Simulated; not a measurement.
# AlSiH5O: results and run times by method

AlSiH5O has 8 atoms, and is taken here with a charge of +1 and with spin multiplicity 2. A run at the CCSD(T)/def2-TZVPP level (185 basis functions) took 28 s, on 4 threads of an Intel Xeon 6975P-C (Granite Rapids). Every run below took under a minute.

Neighbour distances: Si–O 1.62 Å, Al–O 1.68 Å, Si–H 1.49 Å, Al–H 1.58 Å. Single points, run with an electronic-structure code. Settings: unrestricted. Hardware for each run: 4 threads of an Intel Xeon 6975P-C (Granite Rapids).

| Method | Basis | Energy (hartree) | Correlation energy (hartree) | Wall time | Notes |
| --- | --- | --- | --- | --- | --- |
| PBE-D4 | def2-TZVPP (185 functions) | −609.53902 | – | 2.4 s |  |
| r²SCAN-D4 | def2-TZVPP (185 functions) | −609.82027 | – | 4.1 s |  |
| B3LYP-D4 | def2-TZVPP (185 functions) | −609.96553 | – | 2.9 s |  |
| PBE0-D4 | def2-TZVPP (185 functions) | −609.57957 | – | 2.7 s |  |
| ωB97M-V | def2-TZVPP (185 functions) | −609.81578 | – | 11 s |  |
| B2PLYP | def2-TZVPP (185 functions) | −609.60863 | – | 5.5 s | 11 frozen orbitals |
| MP2 | def2-QZVPP (347 functions) | −608.83629 | −0.41806 | 37 s | 11 frozen orbitals |
| CCSD(T) | def2-TZVPP (185 functions) | −608.86691 | −0.47010 | 28 s | 11 frozen orbitals |

No ratio to PBE-D4/def2-TZVPP is drawn for the higher levels, because of different settings or searches for a lower state. The T1 diagnostic reaches 0.090, so coupled cluster is less dependable here than usual.

The CCSD(T)/def2-TZVPP run was launched with `dft run in.yaml --threads 4 --pin off --events-out ev --progress --plain --max-ram 10444MiB`.

Times are wall-clock times, each measured once on a shared host, where other jobs can slow it. The times of the program are those of a development build of December 2026. Unless noted, its times include a search for a lower state from other starts. Results belong to these settings; their convergence is not shown here.
